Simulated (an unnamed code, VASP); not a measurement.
# The cost of calculations on Li2HfO3

The system is a crystal of composition Li2HfO3. A relaxation of cell and atoms at the r²SCAN+rVV10 level (6 atoms, 6×6×6 k mesh) needed 75 s in the unnamed code, on 2 threads of an Intel Xeon at 2.5 GHz (Skylake/Cascade Lake).

Starting cell: 6 atoms, space group R-3m, edges of 4.156 Å, angles of 83.8°, 11.77 Å³ per atom. Relaxation of cell and atoms, computed with the unnamed code. Settings: plane waves to 500 eV with PAW; a 6×6×6 k mesh; no spin polarisation. r²SCAN+rVV10 took 75 s on 2 threads of an Intel Xeon at 2.5 GHz (Skylake/Cascade Lake). Result: relaxed volume 11.76 Å³/atom, gap 2.36 eV.

The cell is the same as at the start above. Single point with forces, stress and fields on a grid, computed with VASP 6.6.1. Settings: plane waves to 750 eV with PAW (Hf_pv, Li_sv, O); a 6×6×6 k mesh; no spin polarisation. PBEsol result: gap 1.82 eV, pressure −1.5 GPa, largest force 0.023 eV/Å.

The r²SCAN+rVV10 run was launched with `dft run input.yaml --threads 2 --pin off --max-ram 2211MiB --backend cpu --events-out ev --progress --plain --runs-dir out`.

Times are wall-clock times, each measured once on a shared host, where other jobs can slow it. The unnamed code was a development build of December 2026, and later builds may differ in speed. Gaps are read on the k mesh, which can miss the band edges. Results belong to these settings; their convergence is not shown here.
